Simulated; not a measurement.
# CH7BGe: results and run times by method

CH7BGe (SMILES B[CH2][GeH3]) has 10 atoms, and is taken here as neutral and with spin multiplicity 1. A run at the CCSD(T)/def2-TZVPP level (208 basis functions) took 81 s, on 2 threads of an Arm Neoverse V2. Every run below took under five minutes.

Neighbour distances include: Ge–C 1.99 Å, B–C 1.53 Å, Ge–H 1.54 Å, C–H 1.09 Å. Single points, run with an electronic-structure code. Each one ran with 2 threads of an Arm Neoverse V2.

| Method | Basis | Energy (hartree) | Correlation energy (hartree) | HOMO–LUMO gap (eV) | Dipole (D) | Wall time | Notes |
| --- | --- | --- | --- | --- | --- | --- | --- |
| BLYP-D4 | def2-TZVPP (208 functions) | −2144.18227 | – | 5.37 | – | 2.3 s |  |
| revPBE-D4 | def2-TZVPP (208 functions) | −2144.00034 | – | 5.43 | – | 2.1 s |  |
| B97M-V | def2-TZVPP (208 functions) | −2143.79307 | – | 5.97 | – | 10 s |  |
| r²SCAN-D4 | def2-TZVPP (208 functions) | −2144.11026 | – | 6.00 | 1.09 | 5.5 s | also forces |
| HSE06-D4 | def2-TZVPP (208 functions) | −2143.81004 | – | 6.76 | – | 3.1 s |  |
| LC-ωPBE | def2-TZVPP (208 functions) | −2143.85062 | – | 12.46 | – | 2.7 s |  |
| PBE0-D4 | def2-TZVPP (208 functions) | −2143.81522 | – | 7.54 | – | 2.7 s |  |
| B2PLYP | def2-TZVPP (208 functions) | −2143.72453 | – | – | – | 4.8 s | 11 frozen orbitals |
| MP2 | def2-TZVPD (191 functions) | −2142.53005 | −0.53439 | – | – | 2.6 s | 11 frozen orbitals |
| RPA@PBE | def2-TZVPP (208 functions) | −2142.90335 | −0.95392 | – | – | 4.8 s | 11 frozen orbitals |
| CCSD(T) | def2-TZVPP (208 functions) | −2142.60633 | −0.60984 | – | – | 81 s | 11 frozen orbitals |

On like hardware and at like settings, B2PLYP/def2-TZVPP took about 2.1 times as long as BLYP-D4/def2-TZVPP, RPA@PBE/def2-TZVPP about 2.1 times and CCSD(T)/def2-TZVPP about 36 times. No ratio to BLYP-D4/def2-TZVPP is drawn for r²SCAN-D4/def2-TZVPP or MP2/def2-TZVPD, since the runs differ in settings.

The CCSD(T)/def2-TZVPP run was launched with `dft run in.yaml --threads 2 --pin off --events-out ev --progress --plain --max-ram 4352MiB`.

Each time is the wall time of a single run on a shared host, where other jobs can slow it. The times of the program are those of a development build of December 2026. Unless noted, its times include a search for a lower state from other starts. Results belong to these settings; their convergence is not shown here.
